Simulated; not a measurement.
# The cost of calculations on Mg3Te3

Mg3Te3 has 6 atoms, and is taken here with a charge of +1 and with spin multiplicity 2. A run at the CCSD(T)/def2-SVP level (132 basis functions) needed 4.5 min, on 4 threads of an Arm Neoverse V2, building on an earlier run. Every run below took under five minutes.

Neighbour distances: Mg–Te 2.62 Å, Mg–Mg 3.39 to 3.40 Å. Single points, run with an electronic-structure code. Settings: unrestricted; no search from other starts; core potential. Hardware for each run: 4 threads of an Arm Neoverse V2.

| Method | Basis | Energy (hartree) | Correlation energy (hartree) | Wall time | Notes |
| --- | --- | --- | --- | --- | --- |
| PBE-D4 | def2-TZVP (246 functions) | −1403.95529 | – | 8.0 s | started from an earlier run |
| r²SCAN-D4 | def2-TZVP (246 functions) | −1404.57853 | – | 20 s | started from an earlier run |
| PBE0-D4 | def2-TZVP (246 functions) | −1404.05829 | – | 49 s |  |
| CCSD(T) | def2-SVP (132 functions) | −1400.11667 | −0.46846 | 4.5 min | 15 frozen orbitals; started from an earlier run |

No ratio to PBE-D4/def2-TZVP is drawn for r²SCAN-D4/def2-TZVP, PBE0-D4/def2-TZVP or CCSD(T)/def2-SVP, because of different settings or a start from an earlier run.

The CCSD(T)/def2-SVP run was launched with `dft run in.yaml --threads 4 --pin off --events-out ev --progress --plain --max-ram 4787MiB`.

Times are wall-clock times, each measured once on a host shared with other jobs, which makes it rough. The program was a development build of December 2026, and later builds may differ in speed. The results hold for the settings shown, and need not be converged.
